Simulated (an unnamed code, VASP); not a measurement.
# Cs at 3 levels of theory: results, times and hardware

The system is a crystal of composition Cs. A run at the r²SCAN level (4 atoms, 4×4×6 k mesh) finished in 21 min in VASP, with 1 MPI rank on an Intel Xeon.

Cell: 4 atoms, space group Pnma, edges of 10.367, 8.238 and 5.444 Å, angles of 90°, 116.23 Å³ per atom. Single points with forces and stress, computed with VASP 6.6.1. Settings: no spin polarisation.

| Method | Basis | k mesh | Gap (eV) | Pressure (GPa) | Largest force (eV/Å) | Wall time | Hardware | Notes |
| --- | --- | --- | --- | --- | --- | --- | --- | --- |
| PBE | PAW (Cs_sv), 520 eV | 3×4×5 | none | 0.0 | 0.012 | 88 s | 1 MPI rank, Intel Xeon 6975P-C (Granite Rapids) | also field gradients |
| PBEsol | PAW (Cs_sv), 500 eV | 4×4×6 | none | −0.1 | 0.011 | 3.2 min | 1 MPI rank, AMD EPYC (Zen 5) |  |
| r²SCAN | PAW (Cs_sv), 520 eV | 4×4×6 | none | 0.1 | 0.010 | 21 min | 1 MPI rank, Intel Xeon |  |

No ratio to PBE is drawn for r²SCAN, since the runs differ in hardware and settings. The time of r²SCAN includes a first step with PBE, which took 3.3 min.

The starting cell is the same as above. Relaxation of cell and atoms, computed with the unnamed code. Settings: plane waves to 500 eV with PAW; a 4×6×8 k mesh; no spin polarisation; r²SCAN. Result: relaxed volume 123.68 Å³/atom, no gap.

Each step of the r²SCAN (VASP) run was launched with `mpirun -np 1 vasp_std > vasp.out`.

Each time is the wall time of a single run on a shared host, where other jobs can slow it. Results belong to these settings; their convergence is not shown here.
